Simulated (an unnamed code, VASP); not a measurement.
Timings for CsCu2: r²SCAN

The system is a crystal of composition CsCu2. A relaxation of cell and atoms at the r²SCAN level (6 atoms, 8×8×8 k mesh) finished in 64 s in the unnamed code, on 1 thread of an AMD EPYC 9R45 (Zen 5).

Starting cell: 6 atoms, space group Fd-3m, edges of 6.033 Å, angles of 60°, 25.88 Å³ per atom. Relaxation of cell and atoms, computed with the unnamed code. Settings: plane waves to 500 eV with PAW; an 8×8×8 k mesh; no spin polarisation. r²SCAN took 64 s on 1 thread of an AMD EPYC 9R45 (Zen 5). Result: relaxed volume 23.07 Å³/atom, no gap.

Another cell: 6 atoms, space group Fd-3m, edges of 11.222 Å, angles of 60°, 166.54 Å³ per atom. Single point, computed with VASP 6.6.1. Settings: plane waves to 600 eV with PAW (Cs_sv, Cu); a 6×6×6 k mesh; no spin polarisation. PBE result: no gap, pressure 0.0 GPa.

The r²SCAN run was launched with:
    dft run input.yaml --threads 1 --pin off --max-ram 2560MiB --backend cpu --events-out ev --progress --plain --runs-dir out

Times are wall-clock times, each measured once on a shared host, where other jobs can slow it. The unnamed code was a development build of December 2026, and later builds may differ in speed. Results belong to these settings; their convergence is not shown here.
